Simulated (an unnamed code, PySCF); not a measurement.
# C3H10GeOSi: results and run times by method

C3H10GeOSi (SMILES C=CC[SiH2][O][GeH3]) has 16 atoms, and is taken here as neutral and with spin multiplicity 1. A run at the CCSD(T)/def2-SVP level (156 basis functions) took 38 s in the unnamed code, on 4 threads of an Arm Neoverse V2.

Neighbour distances include: Ge–O 1.80 Å, Si–O 1.67 Å, Si–C 1.90 Å, C–C 1.35 to 1.50 Å. Single points, computed with the unnamed code. Each one ran with 4 threads of an Arm Neoverse V2.
- MP2 (def2-TZVPP, 354 functions; 18 frozen orbitals): 10 s; energy −2559.84579 hartree, correlation energy −1.12333 hartree
- CCSD(T) (def2-SVP, 156 functions; 18 frozen orbitals): 38 s; energy −2559.14923 hartree, correlation energy −1.02267 hartree

No ratio is drawn from the two times, since the runs differ in settings.

Another geometry was used too. Neighbour distances include: Ge–O 1.78 Å, Si–O 1.66 Å, Si–C 1.88 Å, C–C 1.34 to 1.49 Å. TDDFT calculation with polarisability, computed with PySCF 2.14.0 (with in-house routines). Settings: def2-SVPD (225 functions); density fitting; continuum solvent, cyclohexane; ωB97X-D (6 singlets). Result: lowest singlet excitation 6.55 eV, HOMO–LUMO gap 10.41 eV.

Another geometry was used too. Neighbour distances include: Ge–O 1.74 Å, Si–O 1.62 Å, Si–C 1.92 Å, C–C 1.32 to 1.48 Å. Single point, computed with the unnamed code. Settings: def2-SVP (156 functions); no search from other starts. r²SCAN-D4 took 2.0 s on 4 threads of an Arm Neoverse V2. Result: energy −2561.43571 hartree.

The CCSD(T)/def2-SVP run was launched with `dft run input.yaml --threads 4 --pin off --max-ram 7830MiB --events-out events.jsonl --progress --plain --runs-dir runs`.

Each time is the wall time of a single run on a shared host, where other jobs can slow it. The unnamed code was a development build of December 2026, and later builds may differ in speed. Unless noted, its times include a search for a lower state from other starts. Results belong to these settings; their convergence is not shown here.
